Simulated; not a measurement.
# CHAlFO: results and run times by method

CHAlFO (SMILES [C][O][AlH][F]) has 5 atoms, and is taken here as neutral and with spin multiplicity 2. A run at the r²SCAN-D4/def2-SVP level (65 basis functions) needed 5.1 s, on 1 thread of an Arm Neoverse V2. Every run below took under ten seconds.

Neighbour distances: Al–F 1.66 Å, Al–O 1.80 Å, C–O 1.19 Å, Al–H 1.52 Å. Single points, computed with an electronic-structure code. Settings: unrestricted. Each run used 1 thread of an Arm Neoverse V2.
- r²SCAN-D4 (def2-SVP, 65 functions; no search from other starts): 5.1 s; energy −455.78942 hartree
- HF (STO-3G, 25 functions): 0.26 s; energy −448.79840 hartree

No cost ratio is given, since the runs differ in settings.

The r²SCAN-D4/def2-SVP run was launched with `dft run input.yaml --threads 1 --pin off --max-ram 2610MiB --events-out events.jsonl --progress --plain --runs-dir runs`.

Times are wall-clock times, each measured once on a host shared with other jobs, which makes it rough. The program was a development build of December 2026, and later builds may differ in speed. Unless noted, its times include a search for a lower state from other starts. Results belong to these settings; their convergence is not shown here.
